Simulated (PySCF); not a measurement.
# Timings for C6H7: BLYP, B3LYP and more

C6H7 (SMILES C1=C[CH+]CC=C1) has 13 atoms, and is taken here with a charge of +1 and with spin multiplicity 1. An NMR calculation at the B3LYP/pcSseg-1 level (137 basis functions) took 8.1 s in PySCF, on 1 thread of an Arm Neoverse V2. Every run below took under a minute.

Neighbour distances: C–C 1.37 to 1.46 Å, C–H 1.08 to 1.10 Å. NMR calculations, run with PySCF 2.14.0 (with in-house routines). Settings: density fitting. Each run used 1 thread of an Arm Neoverse V2.
- BLYP (ANO-RCC-VDZP, 119 functions): 39 s; mean C shielding 39.0 ppm, mean H shielding 23.60 ppm, HOMO–LUMO gap 2.95 eV
- B3LYP (pcSseg-1, 137 functions): 8.1 s; mean C shielding 28.9 ppm, mean H shielding 23.68 ppm, HOMO–LUMO gap 4.36 eV
- PBE0 (STO-3G, 37 functions): 1.8 s; mean C shielding 112.7 ppm, mean H shielding 24.42 ppm, HOMO–LUMO gap 5.16 eV

No ratio to BLYP/ANO-RCC-VDZP is drawn for B3LYP/pcSseg-1 or PBE0/STO-3G, since the runs differ in settings.

Times are wall-clock times, each measured once on a shared host, where other jobs can slow it. Results belong to these settings; their convergence is not shown here.
